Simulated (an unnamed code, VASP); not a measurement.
# The cost of calculations on HgCd3Se4

The system is a crystal of composition HgCd3Se4. A relaxation of cell and atoms at the r²SCAN+rVV10 level (8 atoms, 4×4×6 k mesh) finished in 97 s in the unnamed code, on 4 threads of an Arm Neoverse V1.

Starting cell: 8 atoms, space group Cmmm, edges of 6.953, 6.953 and 3.989 Å, angles of 90°, 90° and 109.9°, 22.66 Å³ per atom. Relaxation of cell and atoms, run with the unnamed code. Further output: fields on a grid. Settings: plane waves to 500 eV with PAW; a 4×4×6 k mesh; no spin polarisation. r²SCAN+rVV10 took 97 s on 4 threads of an Arm Neoverse V1. Result: relaxed volume 22.98 Å³/atom, no gap.

The cell is the same as at the start above. Single point with forces and stress, computed with VASP 6.6.1. Settings: plane waves to 500 eV with PAW (Cd, Hg, Se); a 4×4×6 k mesh; no spin polarisation; PBEsol. Result: gap 0.01 eV, pressure 0.4 GPa, largest force 0.018 eV/Å.

The r²SCAN+rVV10 run was launched with `dft run input.yaml --threads 4 --pin off --max-ram 4608MiB --backend cpu --events-out ev --progress --plain --runs-dir out`.

Each time is the wall time of a single run on a host shared with other jobs, which makes it rough. The unnamed code was a development build of December 2026, and later builds may differ in speed. Gaps are read on the k mesh, which can miss the band edges. The results hold for the settings shown, and need not be converged.
